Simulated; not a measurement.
# Timings for C5H3BClN: HF and r²SCAN

C5H3BClN (SMILES N#CB1C=CC=C1Cl) has 11 atoms, and is taken here as neutral and with spin multiplicity 1. A run at the r²SCAN-D4/def2-SVP level (131 basis functions) took 1.5 s, on 2 threads of an Intel Xeon 6975P-C (Granite Rapids). Every run below took under ten seconds.

Neighbour distances include: C–Cl 1.71 Å, C–N 1.15 Å, C–C 1.34 to 1.48 Å, B–C 1.51 to 1.60 Å. Single points, run with an electronic-structure code. Each run used 2 threads of an Intel Xeon 6975P-C (Granite Rapids).
- r²SCAN-D4 (def2-SVP, 131 functions; no search from other starts): 1.5 s; energy −731.53852 hartree, HOMO–LUMO gap 1.32 eV
- HF (STO-3G, 47 functions): 0.20 s; energy −721.39247 hartree

No ratio is drawn from the two times, since the runs differ in settings.

The r²SCAN-D4/def2-SVP run was launched with `dft run input.yaml --threads 2 --pin off --max-ram 5220MiB --events-out events.jsonl --progress --plain --runs-dir runs`.

Each time is the wall time of a single run on a host shared with other jobs, which makes it rough. The program was a development build of December 2026, and later builds may differ in speed. Unless noted, its times include a search for a lower state from other starts. Results belong to these settings; their convergence is not shown here.
